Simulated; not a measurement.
# What PBE and CCSD(T) cost for GaNH3OCl

GaNH3OCl has 7 atoms, and is taken here as neutral and with spin multiplicity 1. A run at the CCSD(T)/def2-TZVPP level (194 basis functions) took 40 s, on 4 threads of a virtual AMD Turin. Every run below took under a minute.

Neighbour distances include: Ga–Cl 2.13 Å, Ga–O 1.77 Å, Ga–N 1.80 Å, O–H 0.96 Å. The geometry need not be a minimum. Single points, computed with an electronic-structure code. Hardware for each run: 4 threads of a virtual AMD Turin.

| Method | Basis | Energy (hartree) | Correlation energy (hartree) | HOMO–LUMO gap (eV) | Wall time | Notes |
| --- | --- | --- | --- | --- | --- | --- |
| BLYP-D4 | def2-TZVPP (194 functions) | −2517.06869 | – | – | 1.0 s |  |
| PBE-D4 | def2-TZVPP (194 functions) | −2516.40012 | – | – | 1.2 s |  |
| B97M-V | def2-TZVPP (194 functions) | −2516.49812 | – | – | 3.5 s |  |
| r²SCAN-D4 | def2-TZVPP (194 functions) | −2516.91775 | – | – | 2.1 s |  |
| HF | STO-3G (40 functions) | −2484.89824 | – | – | 0.35 s |  |
| B3LYP-D4 | def2-TZVPP (194 functions) | −2517.09625 | – | – | 1.4 s |  |
| PBE0-D4 | def2-TZVPP (194 functions) | −2516.47827 | – | 7.11 | 1.5 s |  |
| ωB97M-V | def2-TZVPP (194 functions) | −2516.85373 | – | – | 3.7 s |  |
| PBE-QIDH | def2-TZVPP (194 functions) | −2516.04204 | – | – | 2.5 s | 16 frozen orbitals |
| MP2 | def2-QZVPP (363 functions) | −2515.23123 | −1.17125 | – | 11 s | 16 frozen orbitals |
| RPA@PBE | def2-TZVPP (194 functions) | −2515.27747 | −1.34202 | – | 2.4 s | 16 frozen orbitals |
| CCSD(T) | def2-TZVPP (194 functions) | −2514.92021 | −0.92005 | – | 40 s | 16 frozen orbitals |

At the same numerical settings on the same kind of machine, PBE-QIDH/def2-TZVPP took about 2.1 times as long as PBE-D4/def2-TZVPP, RPA@PBE/def2-TZVPP about 2.0 times and CCSD(T)/def2-TZVPP about 33 times. No ratio to PBE-D4/def2-TZVPP is drawn for MP2/def2-QZVPP, since the runs differ in settings.

The CCSD(T)/def2-TZVPP run was launched with `dft run in.yaml --threads 4 --pin off --events-out ev --progress --plain --max-ram 9574MiB`.

Each time is the wall time of a single run on a host shared with other jobs, which makes it rough. The program was a development build of December 2026, and later builds may differ in speed. Unless noted, its times include a search for a lower state from other starts. Results belong to these settings; their convergence is not shown here.
